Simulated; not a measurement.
# Au2O2 at 10 levels of theory: results, times and hardware

Au2O2 has 4 atoms, and is taken here with a charge of −1 and with spin multiplicity 2. A run at the CCSD(T)/def2-SVPD level (116 basis functions) needed 2.9 min, on 4 threads of an Intel Xeon at 2.5 GHz, building on an earlier run. Every run below took under five minutes.

Neighbour distances: Au–Au 2.57 Å, Au–O 2.10 Å, O–O 1.31 Å. Single points, run with an electronic-structure code. Settings: unrestricted; no search from other starts; core potential; started from an earlier run. Hardware for each run: 4 threads of an Intel Xeon at 2.5 GHz.

| Method | Basis | Energy (hartree) | Correlation energy (hartree) | Wall time | Notes |
| --- | --- | --- | --- | --- | --- |
| BLYP-D4 | def2-TZVPD (166 functions) | −421.97806 | – | 6.0 s |  |
| PBE-D4 | def2-TZVPD (166 functions) | −421.94736 | – | 6.5 s | also forces |
| r²SCAN-D4 | def2-TZVPD (166 functions) | −422.04323 | – | 10 s |  |
| HSE06-D4 | def2-TZVPD (166 functions) | −421.81274 | – | 8.0 s |  |
| PBE0-D4 | def2-TZVPD (166 functions) | −421.81944 | – | 11 s |  |
| r²SCAN0-D4 | def2-TZVPD (166 functions) | −421.87693 | – | 26 s |  |
| B2PLYP | def2-TZVPD (166 functions) | −421.50707 | – | 15 s | 2 frozen orbitals |
| MP2 | def2-TZVPD (166 functions) | −420.68322 | −1.35765 | 9.0 s | 2 frozen orbitals |
| RPA@PBE | def2-TZVPD (166 functions) | −421.08736 | −1.87164 | 11 s | 2 frozen orbitals |
| CCSD(T) | def2-SVPD (116 functions) | −420.26469 | −1.13016 | 2.9 min | 2 frozen orbitals |

No ratio to PBE-D4/def2-TZVPD is drawn for the higher levels, since the runs differ in settings.

The CCSD(T)/def2-SVPD run was launched with `dft run in.yaml --threads 4 --pin off --events-out ev --progress --plain --max-ram 3916MiB`.

Times are wall-clock times, each measured once on a host shared with other jobs, which makes it rough. The times of the program are those of a development build of December 2026. Results belong to these settings; their convergence is not shown here.
